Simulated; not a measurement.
# How long does CCSDT(Q) take for CH7Si?

CH7Si has 9 atoms, and is taken here as neutral and with spin multiplicity 2. A run at the CCSDT(Q)/cc-pVDZ level (67 basis functions) finished in 18 s, on one NVIDIA H100 GPU and 2 threads of an AMD EPYC 7R13 (Zen 3). Every run below took under a minute.

Neighbour distances: Si–H 1.49 to 1.63 Å, C–H 1.09 to 1.23 Å. The geometry need not be a minimum. Single points, run with an electronic-structure code. Settings: cc-pVDZ (67 functions).

| Method | Energy (hartree) | Correlation energy (hartree) | Dipole (D) | Wall time | Hardware | Notes |
| --- | --- | --- | --- | --- | --- | --- |
| PBE | −331.47611 | – | – | 1.4 s | 1 thread, AMD EPYC 7R13 (Zen 3) | unrestricted |
| r²SCAN | −331.64356 | – | 1.01 | 3.2 s | 1 thread, AMD EPYC 7R13 (Zen 3) | unrestricted; also forces |
| HF | −330.76636 | – | – | 0.46 s | 1 thread, AMD EPYC 7R13 (Zen 3) | unrestricted |
| B3LYP | −331.72820 | – | – | 1.8 s | 1 thread, AMD EPYC 7R13 (Zen 3) | unrestricted |
| PBE0 | −331.52052 | – | 0.94 | 2.1 s | 1 thread, AMD EPYC 7R13 (Zen 3) | unrestricted; also forces |
| ωB97X-V | −331.63432 | – | – | 6.5 s | 1 thread, AMD EPYC 7R13 (Zen 3) | unrestricted |
| PBE-QIDH | −331.40645 | – | – | 2.2 s | 1 thread, AMD EPYC 7R13 (Zen 3) | 6 frozen orbitals; unrestricted |
| RPA@PBE | −331.26891 | −0.52347 | – | 1.8 s | 1 thread, AMD EPYC 7R13 (Zen 3) | 6 frozen orbitals; unrestricted |
| SC-NEVPT2(9,9) | −331.03470 | – | – | 6.0 s | 1 × NVIDIA H100 + 2 threads, AMD EPYC 7R13 (Zen 3) | frozen core; restricted open-shell |
| CCSD(T) | −331.09254 | −0.32618 | – | 14 s | 1 thread, AMD EPYC 7R13 (Zen 3) | 6 frozen orbitals; unrestricted; also forces |
| CCSDT(Q) | −331.09400 | −0.32764 | – | 18 s | 1 × NVIDIA H100 + 2 threads, AMD EPYC 7R13 (Zen 3) | 6 frozen orbitals; unrestricted |

No ratio to PBE is drawn for the higher levels, because of different hardware or settings or searches for a lower state. CCSDT(Q) lies 1.46 millihartree below CCSD(T).

The CCSDT(Q) run was launched with `dft run in.yaml --threads 2 --pin off --events-out ev --progress --plain --max-ram 24576MiB --backend cuda --devices 0, --max-vram 18GiB`.

Each time is the wall time of a single run on a shared host, where other jobs can slow it. Other jobs may have used the GPU too. The program was a development build of December 2026, and later builds may differ in speed. Unless noted, its times include a search for a lower state from other starts. The results hold for the settings shown, and need not be converged.
